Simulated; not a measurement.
# C2H8: results and run times by method

C2H8 (SMILES CC.[H][H]) has 10 atoms, and is taken here as neutral and with spin multiplicity 1. A run at the CCSD(T)/def2-TZVPPD level (210 basis functions) finished in 36 s, on 2 threads of an Arm Neoverse V2.

Neighbour distances: C–C 1.52 Å, C–H 1.09 Å, H–H 0.75 Å. No bond of normal length joins C2H6 and H2, which come within 2.72 Å. Single points, computed with an electronic-structure code. Each one ran with 2 threads of an Arm Neoverse V2.

| Method | Basis | Energy (hartree) | Correlation energy (hartree) | Wall time | Notes |
| --- | --- | --- | --- | --- | --- |
| BLYP-D4 | def2-TZVPPD (210 functions) | −80.97820 | – | 1.8 s |  |
| PBE-D4 | def2-TZVPPD (210 functions) | −80.90255 | – | 2.0 s |  |
| B97M-V | def2-TZVPPD (210 functions) | −81.02969 | – | 6.5 s |  |
| r²SCAN-D4 | def2-TZVPPD (210 functions) | −80.97244 | – | 2.7 s |  |
| HF | STO-3G (18 functions) | −79.42169 | – | 0.05 s |  |
| B3LYP-D4 | def2-TZVPPD (210 functions) | −81.05110 | – | 2.0 s |  |
| HSE06-D4 | def2-TZVPPD (210 functions) | −80.91722 | – | 1.9 s |  |
| ωB97M-V | def2-TZVPPD (210 functions) | −80.95654 | – | 6.0 s |  |
| B2PLYP | def2-TZVPPD (210 functions) | −80.94384 | – | 3.5 s | 2 frozen orbitals |
| MP2 | def2-QZVPPD (390 functions) | −80.82480 | −0.42588 | 15 s | 2 frozen orbitals |
| CCSD(T) | def2-TZVPPD (210 functions) | −80.84990 | −0.45550 | 36 s | 2 frozen orbitals |

At the same numerical settings on the same kind of machine, ωB97M-V/def2-TZVPPD took about 3.0 times as long as PBE-D4/def2-TZVPPD, B2PLYP/def2-TZVPPD about 1.8 times and CCSD(T)/def2-TZVPPD about 18 times. No ratio to PBE-D4/def2-TZVPPD is drawn for MP2/def2-QZVPPD, since the runs differ in settings.

The CCSD(T)/def2-TZVPPD run was launched with `dft run in.yaml --threads 2 --pin off --events-out ev --progress --plain --max-ram 5222MiB`.

Times are wall-clock times, each measured once on a host shared with other jobs, which makes it rough. The times of the program are those of a development build of December 2026. Unless noted, its times include a search for a lower state from other starts. Results belong to these settings; their convergence is not shown here.
